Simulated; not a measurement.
GaSiNH4F: results and run times by method

GaSiNH4F has 8 atoms, and is taken here with a charge of +1 and with spin multiplicity 1. A run at the r²SCAN-D4/def2-SVP level (98 basis functions) needed 1.6 s, on 2 threads of an AMD EPYC 7R43 (Zen 3). Every run below took under ten seconds.

Neighbour distances: Ga–F 1.75 Å, Si–N 1.68 Å, Si–H 1.46 Å, N–H 1.01 Å. No bond of normal length joins GaF and SiNH4, which come within 2.95 Å. Single points, computed with an electronic-structure code. Each run used 2 threads of an AMD EPYC 7R43 (Zen 3).

Method     Basis                    Energy (hartree)  HOMO–LUMO gap (eV)  Wall time  Notes
r²SCAN-D4  def2-SVP (98 functions)  −2370.57167       3.94                1.6 s      no search from other starts
HF         STO-3G (41 functions)    −2340.41125       –                   0.32 s

No cost ratio is given, since the runs differ in settings.

The r²SCAN-D4/def2-SVP run was launched with:
    dft run input.yaml --threads 2 --pin off --max-ram 4350MiB --events-out events.jsonl --progress --plain --runs-dir runs

Each time is the wall time of a single run on a shared host, where other jobs can slow it. The program was a development build of December 2026, and later builds may differ in speed. Unless noted, its times include a search for a lower state from other starts. The results hold for the settings shown, and need not be converged.
